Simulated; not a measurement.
# What PBE and PBE0 cost for LaCu4

LaCu4 has 5 atoms, and is taken here with a charge of +1 and with spin multiplicity 1. A run at the PBE0-D4/def2-TZVP level (220 basis functions) finished in 15 s, on 4 threads of an Arm Neoverse V1. Every run below took under a minute.

Neighbour distances: La–Cu 2.77 to 2.78 Å, Cu–Cu 2.35 to 2.50 Å. Single points, run with an electronic-structure code. Settings: def2-TZVP (220 functions); no search from other starts; core potential. Hardware for each run: 4 threads of an Arm Neoverse V1.

| Method | Energy (hartree) | HOMO–LUMO gap (eV) | Wall time | Notes |
| --- | --- | --- | --- | --- |
| PBE-D4 | −6592.63141 | 0.24 | 6.5 s | started from an earlier run |
| r²SCAN-D4 | −6593.52266 | 0.46 | 15 s | started from an earlier run |
| PBE0-D4 | −6592.55350 | 1.60 | 15 s |  |

No ratio to PBE-D4 is drawn for r²SCAN-D4 or PBE0-D4, because of different settings or a start from an earlier run.

The PBE0-D4 run was launched with `dft run in.yaml --threads 4 --pin off --events-out ev --progress --plain --max-ram 4787MiB`.

Times are wall-clock times, each measured once on a host shared with other jobs, which makes it rough. The program was a development build of December 2026, and later builds may differ in speed. Results belong to these settings; their convergence is not shown here.
